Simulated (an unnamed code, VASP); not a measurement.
# How long does r²SCAN take for HgPbBr6?

The system is a crystal of composition HgPbBr6. A relaxation of cell and atoms at the r²SCAN+rVV10 level (8 atoms, 4×4×4 k mesh) took 98 min in VASP, with 1 MPI rank on an AMD EPYC (Zen 5).

Starting cell: 8 atoms, space group P4/mmm, edges of 5.105, 5.105 and 7.833 Å, angles of 90°, 25.52 Å³ per atom. Relaxation of cell and atoms, run with VASP 6.6.1. Settings: plane waves to 550 eV with PAW (Br, Hg, Pb_d); a 4×4×4 k mesh; no spin polarisation. r²SCAN+rVV10 took 98 min with 1 MPI rank on an AMD EPYC (Zen 5). Result: relaxed volume 26.71 Å³/atom, no gap.

The time of r²SCAN+rVV10 includes a first relaxation with PBE, which took 17 min.

Starting cell: 8 atoms, space group P1, edges of 4.253, 4.219 and 12.590 Å, angles of 89.8°, 89.1° and 90.3°, 28.23 Å³ per atom. Relaxation of cell and atoms, computed with the unnamed code. Further output: fields on a grid. Settings: plane waves to 420 eV with PAW; a 4×4×2 k mesh; no spin polarisation; PBEsol. Result: relaxed volume 29.51 Å³/atom, no gap.

Each step of the r²SCAN+rVV10 run was launched with `mpirun -np 1 vasp_std > vasp.out`.

Each time is the wall time of a single run on a shared host, where other jobs can slow it. Results belong to these settings; their convergence is not shown here.
